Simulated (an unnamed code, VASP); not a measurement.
# K3BiCl6: results and run times by method

The system is a crystal of composition K3BiCl6. A relaxation of cell and atoms at the r²SCAN+rVV10 level (10 atoms, 4×4×4 k mesh) finished in 2.7 min in the unnamed code, on 4 threads of an Arm Neoverse V1.

Starting cell: 10 atoms, space group R3, edges of 7.888 Å, angles of 57.9°, 33.06 Å³ per atom. Relaxation of cell and atoms, computed with the unnamed code. Settings: plane waves to 500 eV with PAW; a 4×4×4 k mesh; no spin polarisation. r²SCAN+rVV10 took 2.7 min on 4 threads of an Arm Neoverse V1. Result: relaxed volume 32.59 Å³/atom, gap 4.62 eV.

The cell is the same as at the start above. Single point with forces and stress, run with VASP 6.6.1. Settings: plane waves to 500 eV with PAW (Bi_d, Cl, K_sv); a 4×4×4 k mesh; no spin polarisation. PBEsol result: gap 4.17 eV, pressure 0.0 GPa, largest force 0.009 eV/Å.

The r²SCAN+rVV10 run was launched with `dft run input.yaml --threads 4 --pin off --max-ram 4608MiB --backend cpu --events-out ev --progress --plain --runs-dir out`.

Times are wall-clock times, each measured once on a host shared with other jobs, which makes it rough. The unnamed code was a development build of December 2026, and later builds may differ in speed. Gaps are read on the k mesh, which can miss the band edges. Results belong to these settings; their convergence is not shown here.
